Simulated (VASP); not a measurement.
How long does r²SCAN take for Be2P?

The system is a crystal of composition Be2P. A run at the r²SCAN level (3 atoms, 18×18×12 k mesh) took 8.9 min in VASP, with 1 MPI rank on an AMD EPYC (Zen 5). Every run below took under ten minutes.

Cell: 3 atoms, space group P-3m1, edges of 3.418, 3.418 and 3.660 Å, angles of 90°, 90° and 120°, 12.34 Å³ per atom. Single points with forces and stress, computed with VASP 6.6.1. Settings: an 18×18×12 k mesh; no spin polarisation.

Method  Basis                Gap (eV)  Pressure (GPa)  Largest force (eV/Å)  Wall time  Hardware
PBE     PAW (Be, P), 600 eV  none      0.0             0.000                 90 s       1 MPI rank, Intel Xeon
r²SCAN  PAW (Be, P), 660 eV  none      0.4             0.104                 8.9 min    1 MPI rank, AMD EPYC (Zen 5)

No cost ratio is given, since the runs differ in hardware and settings. The time of r²SCAN includes a first step with PBE, which took 1.7 min.

Each step of the r²SCAN run was launched with:
    mpirun -np 1 vasp_std > vasp.out

Each time is the wall time of a single run on a shared host, where other jobs can slow it. The results hold for the settings shown, and need not be converged.
